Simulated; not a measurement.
# What LDA and CCSD(T) cost for CH5BFGa

CH5BFGa has 9 atoms, and is taken here as neutral and with spin multiplicity 1. A run at the CCSD(T)/def2-TZVPP level (211 basis functions) finished in 2.9 min, on 2 threads of an Arm Neoverse V1. Every run below took under five minutes.

Neighbour distances include: Ga–C 2.26 Å, Ga–B 2.21 Å, C–F 1.35 Å, B–C 1.46 Å. Single points, computed with an electronic-structure code. Each one ran with 2 threads of an Arm Neoverse V1.

| Method | Basis | Energy (hartree) | Correlation energy (hartree) | HOMO–LUMO gap (eV) | Dipole (D) | Wall time | Notes |
| --- | --- | --- | --- | --- | --- | --- | --- |
| LDA | def2-TZVPP (211 functions) | −2086.33788 | – | 3.54 | – | 1.8 s |  |
| BLYP-D4 | def2-TZVPP (211 functions) | −2090.71448 | – | 3.60 | – | 3.4 s |  |
| B97M-V | def2-TZVPP (211 functions) | −2090.28861 | – | 4.05 | – | 15 s |  |
| r²SCAN-D4 | def2-TZVPP (211 functions) | −2090.58518 | – | 4.09 | 1.54 | 8.0 s | also forces |
| HSE06-D4 | def2-TZVPP (211 functions) | −2090.23697 | – | 4.82 | – | 4.8 s |  |
| PBE0-D4 | def2-TZVPP (211 functions) | −2090.24646 | – | 5.59 | – | 4.5 s |  |
| ωB97X-V | def2-TZVPP (211 functions) | −2090.44833 | – | 9.80 | – | 13 s |  |
| PBE-QIDH | def2-TZVPP (211 functions) | −2089.87932 | – | – | – | 8.5 s | 12 frozen orbitals |
| MP2 | def2-QZVPP (410 functions) | −2089.25992 | −1.05506 | – | – | 32 s | 12 frozen orbitals |
| RPA@PBE | def2-TZVPP (211 functions) | −2089.33441 | −1.24387 | – | – | 7.5 s | 12 frozen orbitals |
| CCSD(T) | def2-TZVPP (211 functions) | −2088.97938 | −0.82247 | – | – | 2.9 min | 12 frozen orbitals |

With matching settings and hardware, PBE-QIDH/def2-TZVPP took about 4.7 times as long as LDA/def2-TZVPP, RPA@PBE/def2-TZVPP about 4.1 times and CCSD(T)/def2-TZVPP about 95 times. No ratio to LDA/def2-TZVPP is drawn for r²SCAN-D4/def2-TZVPP or MP2/def2-QZVPP, since the runs differ in settings.

The CCSD(T)/def2-TZVPP run was launched with `dft run in.yaml --threads 2 --pin off --events-out ev --progress --plain --max-ram 4352MiB`.

Each time is the wall time of a single run on a host shared with other jobs, which makes it rough. The program was a development build of December 2026, and later builds may differ in speed. Unless noted, its times include a search for a lower state from other starts. Results belong to these settings; their convergence is not shown here.
